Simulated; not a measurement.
# Timings for BP2H: PBE, CCSDT(Q) and more

BP2H has 4 atoms, and is taken here with a charge of +1 and with spin multiplicity 2. A run at the CCSDT(Q)/cc-pVDZ level (55 basis functions) took 72 s, on 1 thread of an Intel Xeon at 2.6 GHz. Every run below took under five minutes.

Neighbour distances: P–P 2.07 Å, B–P 1.83 Å, B–H 1.18 Å. Single points, run with an electronic-structure code. Settings: cc-pVDZ (55 functions); unrestricted. Hardware for each run: 1 thread of an Intel Xeon at 2.6 GHz.

| Method | Energy (hartree) | Correlation energy (hartree) | Wall time | Notes |
| --- | --- | --- | --- | --- |
| LDA | −704.98769 | – | 1.3 s |  |
| PBE | −707.44856 | – | 2.6 s |  |
| r²SCAN | −707.73091 | – | 5.5 s | also forces |
| HF | −706.41390 | – | 2.3 s |  |
| B3LYP | −707.83487 | – | 1.9 s |  |
| BHLYP | −707.78142 | – | 2.2 s |  |
| PBE0 | −707.50637 | – | 2.4 s | also forces |
| B2PLYP | −707.51145 | – | 2.8 s | 11 frozen orbitals |
| RPA@PBE | −706.88143 | −0.49148 | 6.0 s | 11 frozen orbitals |
| CCSD(T) | −706.74400 | −0.33010 | 1.5 s | 11 frozen orbitals; no search from other starts |
| CCSDT(Q) | −706.74684 | −0.33293 | 72 s | 11 frozen orbitals |

No ratio to PBE is drawn for the higher levels, because of different settings or searches for a lower state.

The CCSDT(Q) run was launched with `dft run in.yaml --threads 1 --pin off --events-out ev --progress --plain --max-ram 2393MiB`.

Times are wall-clock times, each measured once on a shared host, where other jobs can slow it. The program was a development build of December 2026, and later builds may differ in speed. Unless noted, its times include a search for a lower state from other starts. The results hold for the settings shown, and need not be converged.
